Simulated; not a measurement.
# The cost of calculations on C8H10O2RuSi

C8H10O2RuSi has 22 atoms, and is taken here with a charge of +1 and with spin multiplicity 2. A run at the PBE0-D4/def2-TZVP level (447 basis functions) took 66 s, on 4 threads of an Arm Neoverse V2. Every run below took under five minutes.

Neighbour distances include: Ru–Si 2.39 Å, Ru–C 1.86 to 2.28 Å, C–O 1.15 Å, C–C 1.42 to 1.49 Å. Single points, computed with an electronic-structure code. Settings: def2-TZVP (447 functions); unrestricted; no search from other starts; core potential. Each run used 4 threads of an Arm Neoverse V2.

| Method | Energy (hartree) | Wall time | Notes |
| --- | --- | --- | --- |
| PBE-D4 | −845.10103 | 24 s | started from an earlier run |
| r²SCAN-D4 | −845.52118 | 50 s | started from an earlier run |
| PBE0-D4 | −845.08483 | 66 s |  |

No ratio to PBE-D4 is drawn for r²SCAN-D4 or PBE0-D4, because of different settings or a start from an earlier run.

The PBE0-D4 run was launched with `dft run in.yaml --threads 4 --pin off --events-out ev --progress --plain --max-ram 6963MiB`.

Each time is the wall time of a single run on a shared host, where other jobs can slow it. The program was a development build of December 2026, and later builds may differ in speed. The results hold for the settings shown, and need not be converged.
